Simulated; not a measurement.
# Timings for C2H4Cl2OSi: PBEsol and CAM-B3LYP

C2H4Cl2OSi has 10 atoms, and is taken here with a charge of +1 and with spin multiplicity 2. A run at the CAM-B3LYP-D4/cc-pVDZ level (116 basis functions) finished in 9.5 s, on 4 threads of an Arm Neoverse V2. Every run below took under five minutes.

Neighbour distances include: C–Cl 1.76 to 1.80 Å, Si–C 1.90 to 1.91 Å, C–O 1.39 to 1.46 Å, Si–H 1.48 Å. Single points with forces, run with an electronic-structure code. Each run used 4 threads of an Arm Neoverse V2.

| Method | Basis | Energy (hartree) | Wall time | Notes |
| --- | --- | --- | --- | --- |
| PBEsol | aug-pcseg-2 (380 functions) | −1363.44739 | 2.2 min | restricted open-shell; scalar-relativistic |
| CAM-B3LYP-D4 | cc-pVDZ (116 functions) | −1363.29607 | 9.5 s | unrestricted |

No ratio is drawn from the two times, since the runs differ in settings.

The CAM-B3LYP-D4/cc-pVDZ run was launched with `dft run in.yaml --threads 4 --pin off --events-out ev --progress --plain --max-ram 10444MiB`.

Times are wall-clock times, each measured once on a shared host, where other jobs can slow it. The program was a development build of December 2026, and later builds may differ in speed. Unless noted, its times include a search for a lower state from other starts. Results belong to these settings; their convergence is not shown here.
